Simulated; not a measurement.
# The cost of calculations on AlHIF

AlHIF has 4 atoms, and is taken here as neutral and with spin multiplicity 1. A run at the CCSD(T)/def2-TZVPP level (137 basis functions) finished in 30 s, on 2 threads of an Arm Neoverse V1. Every run below took under a minute.

Neighbour distances: Al–I 2.49 Å, I–F 2.09 Å, Al–H 1.60 Å. Single points, run with an electronic-structure code. Settings: def2-TZVPP (137 functions); core potential. Each run used 2 threads of an Arm Neoverse V1.
- PBE-D4: 1.2 s; energy −640.36461 hartree
- r²SCAN-D4: 3.0 s; energy −640.64084 hartree
- B3LYP-D4: 2.0 s; energy −640.71748 hartree
- PBE0-D4: 1.8 s; energy −640.39540 hartree, HOMO–LUMO gap 4.51 eV
- ωB97M-V: 7.0 s; energy −640.52209 hartree
- CCSD(T) (10 frozen orbitals): 30 s; energy −639.42380 hartree, correlation energy −0.84642 hartree

At the same numerical settings on the same kind of machine, r²SCAN-D4 took about 2.4 times as long as PBE-D4, ωB97M-V about 5.6 times and CCSD(T) about 24 times.

The CCSD(T) run was launched with `dft run in.yaml --threads 2 --pin off --events-out ev --progress --plain --max-ram 4352MiB`.

Each time is the wall time of a single run on a host shared with other jobs, which makes it rough. The program was a development build of December 2026, and later builds may differ in speed. Unless noted, its times include a search for a lower state from other starts. Results belong to these settings; their convergence is not shown here.
